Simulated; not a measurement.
# The cost of calculations on CH3FNO

CH3FNO (SMILES [NH-]OCF) has 7 atoms, and is taken here with a charge of −1 and with spin multiplicity 1. A run at the r²SCAN-D4/def2-SVPD level (110 basis functions) needed 1.2 s, on 2 threads of an Arm Neoverse V2. Every run below took under ten seconds.

Neighbour distances include: C–F 1.47 Å, N–O 1.50 Å, C–O 1.31 Å, N–H 1.04 Å. Single points, run with an electronic-structure code. Each run used 2 threads of an Arm Neoverse V2.

| Method | Basis | Energy (hartree) | Wall time | Notes |
| --- | --- | --- | --- | --- |
| r²SCAN-D4 | def2-SVPD (110 functions) | −269.31796 | 1.2 s | no search from other starts |
| HF | STO-3G (23 functions) | −264.48563 | 0.06 s |  |

No ratio is drawn from the two times, since the runs differ in settings.

The r²SCAN-D4/def2-SVPD run was launched with `dft run input.yaml --threads 2 --pin off --max-ram 4350MiB --events-out events.jsonl --progress --plain --runs-dir runs`.

Each time is the wall time of a single run on a host shared with other jobs, which makes it rough. The times of the program are those of a development build of December 2026. Unless noted, its times include a search for a lower state from other starts. The results hold for the settings shown, and need not be converged.
